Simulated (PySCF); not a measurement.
# C14H10F2O2S: results and run times by method

C14H10F2O2S (SMILES Cc1ccc(-c2sc(-c3ccc(C)o3)c(F)c2F)o1) has 29 atoms, and is taken here as neutral and with spin multiplicity 1. An NMR calculation at the B97-2/6-31G* level (290 basis functions) took 4.1 min in PySCF, on 1 thread of an Intel Xeon Platinum 8259CL (Cascade Lake). Every run below took under five minutes.

Neighbour distances include: C–S 1.74 Å, C–F 1.34 Å, C–O 1.35 Å, C–C 1.37 to 1.48 Å. NMR calculation, run with PySCF 2.14.0 (with in-house routines). Settings: 6-31G* (290 functions); density fitting. B97-2 took 4.1 min on 1 thread of an Intel Xeon Platinum 8259CL (Cascade Lake). Result: mean C shielding 88.5 ppm, mean H shielding 28.71 ppm, HOMO–LUMO gap 3.51 eV.

Another geometry was used too. Neighbour distances include: C–S 1.74 Å, C–F 1.33 Å, C–O 1.35 to 1.36 Å, C–C 1.37 to 1.49 Å. Single point, computed with PySCF 2.14.0 (with in-house routines). Settings: pcseg-1 (320 functions); density fitting. BP86 took 2.9 min on 1 thread of an Intel Xeon Platinum 8259CL (Cascade Lake). Result: energy −1287.64692 hartree, HOMO–LUMO gap 2.29 eV, dipole 1.96 D.

Times are wall-clock times, each measured once on a shared host, where other jobs can slow it. The results hold for the settings shown, and need not be converged.
